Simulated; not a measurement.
# Na11: results and run times by method

Na11 has 11 atoms, and is taken here with a charge of +1 and with spin multiplicity 1. A run at the RPA@PBE/def2-SVP level (165 basis functions) needed 6.0 s, on 4 threads of an Intel Xeon Platinum 8488C (Sapphire Rapids), building on an earlier run. Every run below took under a minute.

Neighbour distances: Na–Na 3.38 to 3.81 Å. Single points, run with an electronic-structure code. Settings: no search from other starts; started from an earlier run. Each run used 4 threads of an Intel Xeon Platinum 8488C (Sapphire Rapids).

| Method | Basis | Energy (hartree) | Correlation energy (hartree) | HOMO–LUMO gap (eV) | Wall time | Notes |
| --- | --- | --- | --- | --- | --- | --- |
| PBE | def2-SVP (165 functions) | −1783.23017 | – | 0.56 | 3.4 s |  |
| r²SCAN | def2-TZVP (352 functions) | −1784.78668 | – | 0.63 | 14 s |  |
| PBE0 | def2-SVP (165 functions) | −1783.38159 | – | 1.28 | 6.0 s |  |
| MP2 | def2-SVP (165 functions) | −1779.78672 | −0.13772 | – | 3.4 s | 11 frozen orbitals |
| RPA@PBE | def2-SVP (165 functions) | −1779.94333 | −0.33234 | – | 6.0 s | 11 frozen orbitals |

No ratio to PBE/def2-SVP is drawn for the higher levels, because of different settings or a start from an earlier run.

The RPA@PBE/def2-SVP run was launched with `dft run in.yaml --threads 4 --pin off --events-out ev --progress --plain --max-ram 4787MiB`.

Each time is the wall time of a single run on a host shared with other jobs, which makes it rough. The times of the program are those of a development build of December 2026. The results hold for the settings shown, and need not be converged.
